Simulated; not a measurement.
# How long does CCSD(T) take for CCl2O2?

CCl2O2 (SMILES ClCl.O=C=O) has 5 atoms, and is taken here as neutral and with spin multiplicity 1. A run at the CCSD(T)/def2-TZVPPD level (219 basis functions) took 66 s, on 4 threads of an Intel Xeon Platinum 8259CL (Cascade Lake). Every run below took under five minutes.

Neighbour distances: Cl–Cl 1.98 Å, C–O 1.16 Å. No bond of normal length joins CO2 and Cl2, which come within 3.05 Å. Single points, computed with an electronic-structure code. Each run used 4 threads of an Intel Xeon Platinum 8259CL (Cascade Lake).

| Method | Basis | Energy (hartree) | Correlation energy (hartree) | HOMO–LUMO gap (eV) | Wall time | Notes |
| --- | --- | --- | --- | --- | --- | --- |
| BLYP-D4 | def2-TZVPPD (219 functions) | −1109.05673 | – | – | 2.4 s |  |
| PBE-D4 | def2-TZVPPD (219 functions) | −1108.50717 | – | – | 2.1 s |  |
| B97M-V | def2-TZVPPD (219 functions) | −1108.78027 | – | – | 5.5 s |  |
| r²SCAN-D4 | def2-TZVPPD (219 functions) | −1108.91254 | – | – | 3.7 s |  |
| HF | STO-3G (33 functions) | −1094.17511 | – | – | 0.15 s |  |
| HSE06-D4 | def2-TZVPPD (219 functions) | −1108.53881 | – | – | 3.0 s |  |
| PBE0-D4 | def2-TZVPPD (219 functions) | −1108.56230 | – | 5.66 | 3.0 s |  |
| ωB97M-V | def2-TZVPPD (219 functions) | −1108.97475 | – | – | 8.0 s |  |
| B2PLYP | def2-TZVPPD (219 functions) | −1108.68809 | – | – | 5.5 s | 13 frozen orbitals |
| MP2 | def2-QZVPPD (353 functions) | −1107.80101 | −1.06617 | – | 12 s | 13 frozen orbitals |
| CCSD(T) | def2-TZVPPD (219 functions) | −1107.75775 | −1.05561 | – | 66 s | 13 frozen orbitals |

With matching settings and hardware, ωB97M-V/def2-TZVPPD took about 3.8 times as long as PBE-D4/def2-TZVPPD, B2PLYP/def2-TZVPPD about 2.6 times and CCSD(T)/def2-TZVPPD about 31 times. No ratio to PBE-D4/def2-TZVPPD is drawn for MP2/def2-QZVPPD, since the runs differ in settings.

The CCSD(T)/def2-TZVPPD run was launched with `dft run in.yaml --threads 4 --pin off --events-out ev --progress --plain --max-ram 9574MiB`.

Each time is the wall time of a single run on a host shared with other jobs, which makes it rough. The program was a development build of December 2026, and later builds may differ in speed. Unless noted, its times include a search for a lower state from other starts. The results hold for the settings shown, and need not be converged.
